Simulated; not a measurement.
# C2H9GaSi at 2 levels of theory: results, times and hardware

C2H9GaSi has 13 atoms, and is taken here with a charge of +1 and with spin multiplicity 2. A run at the ωB97X-V/def2-QZVPP level (543 basis functions) needed 2.7 min, on 4 threads of an Arm Neoverse V2. Every run below took under five minutes.

Neighbour distances include: Ga–Si 2.42 Å, Si–C 1.92 Å, C–C 1.52 Å, Ga–H 1.62 Å. Single point, computed with an electronic-structure code. Settings: def2-QZVPP (543 functions); unrestricted. ωB97X-V took 2.7 min on 4 threads of an Arm Neoverse V2. Result: energy −2295.45007 hartree.

Another geometry was used too. Neighbour distances include: Ga–Si 2.41 Å, Si–C 1.89 Å, C–C 1.53 Å, Ga–H 1.58 Å. Single point, computed with an electronic-structure code. Settings: x2c-TZVPPall (278 functions); unrestricted; no search from other starts. revPBE-D3(BJ)-ATM took 1.9 s on 4 threads of an Intel Xeon 6975P-C (Granite Rapids). Result: energy −2315.15261 hartree.

The ωB97X-V/def2-QZVPP run was launched with `dft run input.yaml --threads 4 --pin off --max-ram 10800MiB --backend cpu --events-out ev --progress --plain --runs-dir out`.

Each time is the wall time of a single run on a shared host, where other jobs can slow it. The times of the program are those of a development build of December 2026. Unless noted, its times include a search for a lower state from other starts. The results hold for the settings shown, and need not be converged.
